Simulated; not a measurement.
What HF and r²SCAN cost for H2SeS2

H2SeS2 has 5 atoms, and is taken here as neutral and with spin multiplicity 1. A run at the r²SCAN-D4/def2-SVP level (78 basis functions) finished in 2.9 s, on 2 threads of an AMD EPYC (Zen 3).

Neighbour distances: Se–S 2.19 Å, S–S 2.08 Å. No bond of normal length joins SeS2, H and H, which come within 0.79 Å. Single points, computed with an electronic-structure code. Hardware for each run: 2 threads of an AMD EPYC (Zen 3).

Method     Basis                    Energy (hartree)  Wall time  Notes
r²SCAN-D4  def2-SVP (78 functions)  −3198.47571       2.9 s      no search from other starts
HF         STO-3G (38 functions)    −3161.00009       0.94 s

No cost ratio is given, since the runs differ in settings.

The r²SCAN-D4/def2-SVP run was launched with:
    dft run input.yaml --threads 2 --pin off --max-ram 4350MiB --events-out events.jsonl --progress --plain --runs-dir runs

Each time is the wall time of a single run on a shared host, where other jobs can slow it. The program was a development build of December 2026, and later builds may differ in speed. Unless noted, its times include a search for a lower state from other starts. The results hold for the settings shown, and need not be converged.
